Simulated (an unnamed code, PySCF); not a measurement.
# What r²SCAN and CCSD(T) cost for C5H6O2Si

C5H6O2Si (SMILES O=C1C=CC(=O)C1[SiH3]) has 14 atoms, and is taken here as neutral and with spin multiplicity 1. A run at the CCSD(T)/def2-SVP level (146 basis functions) needed 34 s in the unnamed code, on 4 threads of an Arm Neoverse V1.

Neighbour distances include: Si–C 1.91 Å, C–O 1.21 Å, C–C 1.35 to 1.52 Å, Si–H 1.49 Å. Single points, run with the unnamed code. Each one ran with 4 threads of an Arm Neoverse V1.

| Method | Basis | Energy (hartree) | Correlation energy (hartree) | Wall time | Notes |
| --- | --- | --- | --- | --- | --- |
| MP2 | def2-TZVPP (343 functions) | −632.97251 | −1.35261 | 11 s | 12 frozen orbitals |
| CCSD(T) | def2-SVP (146 functions) | −632.31380 | −1.19349 | 34 s | 12 frozen orbitals |

No cost ratio is given, since the runs differ in settings.

Another geometry was used too. Neighbour distances include: Si–C 1.93 Å, C–O 1.21 Å, C–C 1.33 to 1.50 Å, Si–H 1.46 Å. NMR calculation with field gradients and a triplet excitation, computed with PySCF 2.14.0 (with in-house routines). Settings: pcSseg-1 (173 functions); density fitting; PBE0. Result: mean C shielding 32.6 ppm, mean H shielding 26.87 ppm, HOMO–LUMO gap 4.72 eV.

Neighbour distances include: Si–C 1.93 Å, C–O 1.21 Å, C–C 1.33 to 1.50 Å, Si–H 1.46 Å. Single point, run with the unnamed code. Settings: def2-SVP (146 functions); no search from other starts. r²SCAN-D4 took 2.2 s on 4 threads of an Arm Neoverse V1. Result: energy −633.49785 hartree.

The CCSD(T)/def2-SVP run was launched with `dft run input.yaml --threads 4 --pin off --max-ram 7830MiB --events-out events.jsonl --progress --plain --runs-dir runs`.

Times are wall-clock times, each measured once on a shared host, where other jobs can slow it. The unnamed code was a development build of December 2026, and later builds may differ in speed. Unless noted, its times include a search for a lower state from other starts. Results belong to these settings; their convergence is not shown here.
